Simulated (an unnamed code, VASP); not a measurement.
# Hf8O15 at 3 levels of theory: results, times and hardware

The system is a supercell of composition Hf8O15 with a charge of +2 per cell. A run at the HSE06 level (23 atoms, 1×1×1 shifted k mesh) finished in 16 s in the unnamed code, on one NVIDIA H100 GPU and 2 threads of an AMD EPYC 7R13 (Zen 3), building on an earlier run.

Cell: 23 atoms, edges of 7.192, 7.352 and 7.330 Å, angles of 58.7°, 60.8° and 60.5°, 11.91 Å³ per atom. Single points with forces, run with the unnamed code. Settings: a 1×1×1 shifted k mesh; no spin polarisation. Each run used one NVIDIA H100 GPU and 2 threads of an AMD EPYC 7R13 (Zen 3).

| Method | Basis | Gap (eV) | Largest force (eV/Å) | Wall time | Notes |
| --- | --- | --- | --- | --- | --- |
| PBE | PAW (an earlier set), 550 eV | 3.26 | 0.011 | 2.5 s |  |
| r²SCAN | PAW (an earlier set), 500 eV | 3.63 | 0.261 | 3.4 s |  |
| HSE06 | PAW (an earlier set), 420 eV | 4.69 | 0.386 | 16 s | started from an earlier run; also populations and analysis of states |

No ratio to PBE is drawn for r²SCAN or HSE06, since the runs differ in settings.

Cell: 23 atoms, edges of 7.192, 7.352 and 7.330 Å, angles of 58.7°, 60.8° and 60.5°, 11.91 Å³ per atom. Its atoms' positions may differ from those above. Single points with forces and stress, run with VASP 6.6.1. Settings: no spin polarisation.

| Method | Basis | k mesh | Largest force (eV/Å) | Hardware | Notes |
| --- | --- | --- | --- | --- | --- |
| PBE | PAW (Hf_pv, O), 520 eV | 1×1×1 | 0.601 | 1 MPI rank, Intel Xeon Platinum 8481C (Sapphire Rapids) | also fields on a grid |
| r²SCAN | PAW (Hf_pv, O), 580 eV | 1×1×1 shifted | 0.416 | 1 MPI rank, AMD EPYC (Zen 5) | symmetry off |
| HSE06 | PAW (Hf_pv, O), 520 eV | 1×1×1 shifted | 0.565 | 1 MPI rank, AMD EPYC (Zen 5) | PRECFOCK = Fast; symmetry off |

Each step of the HSE06 (VASP) run was launched with `mpirun -np 1 vasp_std > vasp.out`.

Each time is the wall time of a single run on a shared host, where other jobs can slow it. Other jobs may have used the GPU too. The unnamed code was a development build of December 2026, and later builds may differ in speed. Gaps lie between the cell's highest filled and lowest empty level on the k mesh. The 1×1×1 mesh is coarse, and a denser one would cost more. The results hold for the settings shown, and need not be converged.
